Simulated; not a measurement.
# How long does HSE06 take for Hg13Cd3Te16?

The system is a periodic cell of composition Hg13Cd3Te16. A run at the HSE06+SOC level (64 atoms, 1×1×1 k mesh) needed 20 min, on one NVIDIA H100 GPU and 11 threads of an AMD EPYC 7R13 (Zen 3).

Cell: 64 atoms, edges of 13.013 Å, angles of 90°, 34.43 Å³ per atom. Single points with forces, populations and analysis of states, run with an electronic-structure code. Settings: a 1×1×1 k mesh. Hardware for each run: one NVIDIA H100 GPU and 11 threads of an AMD EPYC 7R13 (Zen 3).

| Method | Basis | Gap (eV) | Largest force (eV/Å) | Wall time | Notes |
| --- | --- | --- | --- | --- | --- |
| PBE | PAW, 420 eV | none | 0.079 | 35 s | no spin polarisation |
| r²SCAN | PAW, 500 eV | none | 0.091 | 37 s | no spin polarisation |
| HSE06+SOC | fully relativistic PAW, 420 eV | – | 0.173 | 20 min | noncollinear spin |

No ratio to PBE is drawn for r²SCAN or HSE06+SOC, since the runs differ in settings. At one k point in this cell, the results of HSE06+SOC may be off.

The HSE06+SOC run was launched with `dft run in.yaml --threads 11 --pin off --max-ram 161500MiB --runs-dir r --events-out ev --progress --plain --backend cuda --devices 0, --max-vram 75GiB`.

Times are wall-clock times, each measured once on a host shared with other jobs, which makes it rough. Other jobs may have used the GPU too. The program was a development build of December 2026, and later builds may differ in speed. With spin, its times can include a search for a lower state. The 1×1×1 mesh is coarse, and a denser one would cost more. The results hold for the settings shown, and need not be converged.
